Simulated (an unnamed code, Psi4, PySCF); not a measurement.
# SbH2I at 16 levels of theory: results, times and hardware

SbH2I has 4 atoms, and is taken here with a charge of +1 and with spin multiplicity 2.

Neighbour distances: Sb–I 2.69 Å, Sb–H 1.70 Å. Single points, run with PySCF 2.14.0. Settings: STO-3G (56 functions); unrestricted. Each one ran with 1 thread of an Intel Xeon Platinum 8488C (Sapphire Rapids).

| Method | Energy (hartree) | Correlation energy (hartree) | Wall time | Notes |
| --- | --- | --- | --- | --- |
| PBE | −13105.98642 | – | 8.1 s |  |
| SVWN5 | −13095.22613 | – | 4.5 s |  |
| r²SCAN | −13107.61211 | – | 16 s |  |
| B3LYP | −13107.23907 | – | 8.1 s |  |
| M06-2X | −13107.68355 | – | 17 s |  |
| PBE0 | −13106.67766 | – | 8.1 s |  |
| B2PLYP | −13106.25458 | – | 9.0 s | 36 frozen orbitals |
| MP2 | −13103.05082 | −0.04004 | 1.6 s | 36 frozen orbitals |
| CISD | −13103.07187 | −0.06109 | 2.3 s | 36 frozen orbitals |
| CCSD(T) | −13103.07718 | −0.06640 | 2.0 s | 36 frozen orbitals |
| CCSDT | −13103.07804 | −0.06726 | 9.9 s | 36 frozen orbitals |

On like hardware and at like settings, PBE0 took about as long as PBE, B2PLYP about 1.1 times as long and CCSDT about 1.2 times as long. No ratio to PBE is drawn for MP2, CISD or CCSD(T), because of a very short run. CCSDT lies 0.86 millihartree below CCSD(T).

The geometry is the same as above. Single points, computed with Psi4 1.11. Settings: def2-SVP (62 functions); unrestricted; core potential. Each run used 1 thread of an Intel Xeon 6975P-C (Granite Rapids).

| Method | Energy (hartree) | Correlation energy (hartree) | Notes |
| --- | --- | --- | --- |
| HF | −536.77255 | – | also forces |
| MP2 | −536.99014 | −0.21759 | 8 frozen orbitals |
| CCSD | −537.02344 | −0.25090 | 8 frozen orbitals |

No ratio to HF is drawn for MP2 or CCSD, since the runs differ in settings. MP2 gives 87 % of the correlation energy of CCSD.

Another geometry was used too. Neighbour distances: Sb–I 2.72 Å, Sb–H 1.71 Å. Single points, computed with the unnamed code. Settings: unrestricted; core potential. Hardware for each run: 2 threads of an Arm Neoverse V1.

| Method | Basis | Energy (hartree) | Correlation energy (hartree) | Notes |
| --- | --- | --- | --- | --- |
| PBE-D4 | def2-TZVPP (128 functions) | −538.84012 | – |  |
| r²SCAN-D4 | def2-TZVPP (128 functions) | −539.06146 | – |  |
| B3LYP-D4 | def2-TZVPP (128 functions) | −539.03668 | – |  |
| B2PLYP | def2-TZVPP (128 functions) | −538.46869 | – | 8 frozen orbitals |
| MP2 | def2-QZVPP (224 functions) | −538.02462 | −1.22241 | 8 frozen orbitals |
| CCSD(T) | def2-TZVPP (128 functions) | −537.61508 | −0.81684 | 8 frozen orbitals |

No ratio to PBE-D4/def2-TZVPP is drawn for the higher levels, because of different settings or searches for a lower state.

The CCSD(T)/def2-TZVPP run was launched with `dft run in.yaml --threads 2 --pin off --events-out ev --progress --plain --max-ram 4352MiB`.

Each time is the wall time of a single run on a shared host, where other jobs can slow it. The unnamed code was a development build of December 2026. Results belong to these settings; their convergence is not shown here.
